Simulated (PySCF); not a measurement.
# C8H7BrO2 at 2 levels of theory: results, times and hardware

C8H7BrO2 (SMILES COC(=O)c1ccc(Br)cc1) has 18 atoms, and is taken here as neutral and with spin multiplicity 1. An NMR calculation at the PBE0/pcSseg-1 level (246 basis functions) took 62 s in PySCF, on 2 threads of an Intel Xeon Platinum 8259CL (Cascade Lake).

Neighbour distances: C–Br 1.88 Å, C–O 1.21 to 1.42 Å, C–C 1.39 to 1.49 Å, C–H 1.09 to 1.10 Å. NMR calculations, computed with PySCF 2.14.0 (with in-house routines). Settings: density fitting. Each one ran with 2 threads of an Intel Xeon Platinum 8259CL (Cascade Lake).

| Method | Basis | Mean C shielding (ppm) | Mean H shielding (ppm) | HOMO–LUMO gap (eV) | Wall time | Notes |
| --- | --- | --- | --- | --- | --- | --- |
| PBE0 | pcSseg-1 (246 functions) | 52.9 | 25.08 | 5.69 | 62 s | also field gradients and fields on a grid |
| WP04 | pcSseg-2 (521 functions) | 35.3 | 25.61 | 4.70 | 2.8 min |  |

No cost ratio is given, since the runs differ in settings.

Times are wall-clock times, each measured once on a shared host, where other jobs can slow it. The results hold for the settings shown, and need not be converged.
